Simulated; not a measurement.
# Ba2ZnO3: results and run times by method

The system is a periodic cell of composition Ba2ZnO3. A run at the HSE06 level (24 atoms, 2×2×2 k mesh) finished in 4.0 min, on 6 threads of an Intel Xeon Platinum 8488C (Sapphire Rapids). Every run below took under five minutes.

Cell: 24 atoms, space group C2/c, edges of 6.395, 6.395 and 12.583 Å, angles of 91.5°, 91.5° and 125.6°, 17.41 Å³ per atom. Single points with forces, stress, DOS, Bader charges, populations and fields on a grid, computed with an electronic-structure code. Settings: no spin polarisation. Hardware for each run: 6 threads of an Intel Xeon Platinum 8488C (Sapphire Rapids).
- r²SCAN (plane waves to 500 eV with PAW (an earlier set); 4×4×2 mesh; also bands on a path): 86 s; gap 3.44 eV, pressure 0.0 GPa, largest force 0.002 eV/Å
- HSE06 (plane waves to 420 eV with PAW (an earlier set); 2×2×2 mesh; also bands on a path): 4.0 min; gap 4.42 eV, pressure 0.1 GPa, largest force 0.092 eV/Å
- PBE0 (plane waves to 420 eV with PAW (an earlier set); 2×2×2 mesh): 2.2 min; gap 5.15 eV, pressure 0.0 GPa, largest force 0.085 eV/Å

No ratio to r²SCAN is drawn for HSE06 or PBE0, since the runs differ in settings.

Starting cell: 24 atoms, space group C2/c, edges of 6.392, 6.392 and 12.585 Å, angles of 91.7°, 91.7° and 125.7°, 17.36 Å³ per atom. Relaxation of cell and atoms, run with an electronic-structure code. Settings: plane waves to 500 eV with PAW (an earlier set); a 4×4×2 k mesh; no spin polarisation. r²SCAN took 2.1 min on 6 threads of an Intel Xeon Platinum 8488C (Sapphire Rapids). Result: relaxed volume 17.41 Å³/atom, gap 3.44 eV.

The HSE06 run was launched with `dft run input.yaml --threads 6 --pin off --max-ram 14336MiB --backend cpu --events-out ev --progress --plain --runs-dir out`.

Each time is the wall time of a single run on a host shared with other jobs, which makes it rough. The times of the program are those of a development build of December 2026. Gaps are read on the k mesh, which can miss the band edges. Results belong to these settings; their convergence is not shown here.
